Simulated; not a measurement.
# CH9NSi3: results and run times by method

CH9NSi3 (SMILES N[SiH]1[SiH2]C1[SiH3]) has 14 atoms, and is taken here as neutral and with spin multiplicity 1. A run at the CCSD(T)/def2-TZVPP level (314 basis functions) needed 12 min, on 4 threads of an Arm Neoverse V2.

Neighbour distances include: Si–Si 2.24 Å, Si–N 1.71 Å, Si–C 1.85 to 1.91 Å, Si–H 1.48 to 1.49 Å. Single points, run with an electronic-structure code. Each run used 4 threads of an Arm Neoverse V2.

| Method | Basis | Energy (hartree) | Correlation energy (hartree) | HOMO–LUMO gap (eV) | Dipole (D) | Wall time | Notes |
| --- | --- | --- | --- | --- | --- | --- | --- |
| PBE-D4 | def2-TZVPP (314 functions) | −966.24288 | – | 4.33 | 2.40 | 3.2 s | also forces |
| r²SCAN-D4 | def2-TZVPP (314 functions) | −966.68139 | – | 4.82 | 2.42 | 6.5 s | also forces |
| PBE0-D4 | def2-TZVPP (314 functions) | −966.34281 | – | 6.22 | – | 4.1 s |  |
| ωB97M-V | def2-TZVPP (314 functions) | −966.69353 | – | 9.94 | 2.37 | 15 s | also forces |
| ωB97X-V | def2-TZVPP (314 functions) | −966.64928 | – | 10.43 | – | 11 s |  |
| B2PLYP | def2-TZVPP (314 functions) | −966.36162 | – | – | – | 7.5 s | 17 frozen orbitals |
| MP2 | def2-QZVPP (594 functions) | −965.26014 | −0.81036 | – | – | 30 s | 17 frozen orbitals |
| CCSD(T) | def2-TZVPP (314 functions) | −965.27347 | −0.85526 | – | – | 12 min | 17 frozen orbitals |

At the same numerical settings on the same kind of machine, r²SCAN-D4/def2-TZVPP took about 2.0 times as long as PBE-D4/def2-TZVPP, and ωB97M-V/def2-TZVPP about 4.7 times. No ratio to PBE-D4/def2-TZVPP is drawn for the other higher levels, since the runs differ in settings.

The CCSD(T)/def2-TZVPP run was launched with `dft run in.yaml --threads 4 --pin off --events-out ev --progress --plain --max-ram 10444MiB`.

Times are wall-clock times, each measured once on a shared host, where other jobs can slow it. The program was a development build of December 2026, and later builds may differ in speed. Unless noted, its times include a search for a lower state from other starts. Results belong to these settings; their convergence is not shown here.
